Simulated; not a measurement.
What HF and B3LYP cost for C4H12N2

C4H12N2 (SMILES CC(C)(N)CN) has 18 atoms, and is taken here as neutral and with spin multiplicity 3, which need not be its ground state. A run at the B3LYP/6-31G* level (114 basis functions) finished in 57 s, on 1 thread of an Arm Neoverse V2.

Neighbour distances: C–N 1.45 to 1.46 Å, C–C 1.52 to 1.54 Å, N–H 1.01 Å, C–H 1.09 to 1.10 Å. Single points, run with an electronic-structure code. Settings: unrestricted. Hardware for each run: 1 thread of an Arm Neoverse V2.

Method  Basis                   Energy (hartree)  Wall time
HF      3-21G (78 functions)    −265.58855        10 s
B3LYP   6-31G* (114 functions)  −268.89254        57 s

No cost ratio is given, since the runs differ in settings.

The B3LYP/6-31G* run was launched with:
    dft run input.yaml --threads 1 --pin off --max-ram 3480MiB --events-out events.jsonl --progress --plain --runs-dir runs

Times are wall-clock times, each measured once on a shared host, where other jobs can slow it. The times of the program are those of a development build of December 2026. Unless noted, its times include a search for a lower state from other starts. Results belong to these settings; their convergence is not shown here.
